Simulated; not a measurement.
How long does r²SCAN take for C3H5AlZn?

C3H5AlZn (SMILES [AlH2][C]#C[CH2][ZnH]) has 10 atoms, and is taken here as neutral and with spin multiplicity 1. A run at the r²SCAN-D4/def2-SVP level (116 basis functions) finished in 4.2 s, on 2 threads of an Intel Xeon at 2.5 GHz (Skylake/Cascade Lake). Every run below took under ten seconds.

Neighbour distances include: Zn–C 2.02 Å, Al–C 1.93 Å, C–C 1.23 to 1.43 Å, Zn–H 1.52 Å. Single points, computed with an electronic-structure code. Each run used 2 threads of an Intel Xeon at 2.5 GHz (Skylake/Cascade Lake).

Method     Basis                     Energy (hartree)  HOMO–LUMO gap (eV)  Wall time  Notes
r²SCAN-D4  def2-SVP (116 functions)  −2138.52788       3.97                4.2 s      no search from other starts
HF         STO-3G (47 functions)     −2111.25674       –                   4.5 s

No cost ratio is given, since the runs differ in settings.

The r²SCAN-D4/def2-SVP run was launched with:
    dft run input.yaml --threads 2 --pin off --max-ram 4350MiB --events-out events.jsonl --progress --plain --runs-dir runs

Times are wall-clock times, each measured once on a shared host, where other jobs can slow it. The program was a development build of December 2026, and later builds may differ in speed. Unless noted, its times include a search for a lower state from other starts. Results belong to these settings; their convergence is not shown here.
